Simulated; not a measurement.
# How long does r²SCAN take for C2H3MgNaO?

C2H3MgNaO has 8 atoms, and is taken here as neutral and with spin multiplicity 1. A run at the r²SCAN-D4/def2-SVP level (90 basis functions) took 6.0 s, on 1 thread of an Intel Xeon at 2.5 GHz (Skylake/Cascade Lake). Every run below took under ten seconds.

Neighbour distances include: Na–Mg 2.73 Å, Mg–O 1.99 Å, Na–O 2.01 Å, Mg–C 2.04 to 2.30 Å. Single points, run with an electronic-structure code. Each run used 1 thread of an Intel Xeon at 2.5 GHz (Skylake/Cascade Lake).
- r²SCAN-D4 (def2-SVP, 90 functions; no search from other starts): 6.0 s; energy −515.18129 hartree
- HF (STO-3G, 36 functions): 0.78 s; energy −507.25693 hartree

No ratio is drawn from the two times, since the runs differ in settings.

The r²SCAN-D4/def2-SVP run was launched with `dft run input.yaml --threads 1 --pin off --max-ram 2610MiB --events-out events.jsonl --progress --plain --runs-dir runs`.

Times are wall-clock times, each measured once on a shared host, where other jobs can slow it. The times of the program are those of a development build of December 2026. Unless noted, its times include a search for a lower state from other starts. The results hold for the settings shown, and need not be converged.
